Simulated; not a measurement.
What PBE and PBE0 cost for TaNHF3

TaNHF3 has 6 atoms, and is taken here as neutral and with spin multiplicity 3, which need not be its ground state. A run at the PBE0-D4/def2-TZVP level (170 basis functions) took 23 s, on 2 threads of an Arm Neoverse V1. Every run below took under a minute.

Neighbour distances: Ta–F 1.89 Å, Ta–N 1.76 Å, N–H 1.01 Å. Single points, run with an electronic-structure code. Settings: def2-TZVP (170 functions); unrestricted; no search from other starts; core potential. Each run used 2 threads of an Arm Neoverse V1.

Method     Energy (hartree)  Wall time  Notes
PBE-D4     −411.82963        36 s       started from an earlier run
r²SCAN-D4  −412.02253        25 s       started from an earlier run
PBE0-D4    −411.77898        23 s

No ratio to PBE-D4 is drawn for r²SCAN-D4 or PBE0-D4, because of different settings or a start from an earlier run.

The PBE0-D4 run was launched with:
    dft run in.yaml --threads 2 --pin off --events-out ev --progress --plain --max-ram 4352MiB

Each time is the wall time of a single run on a shared host, where other jobs can slow it. The times of the program are those of a development build of December 2026. Results belong to these settings; their convergence is not shown here.
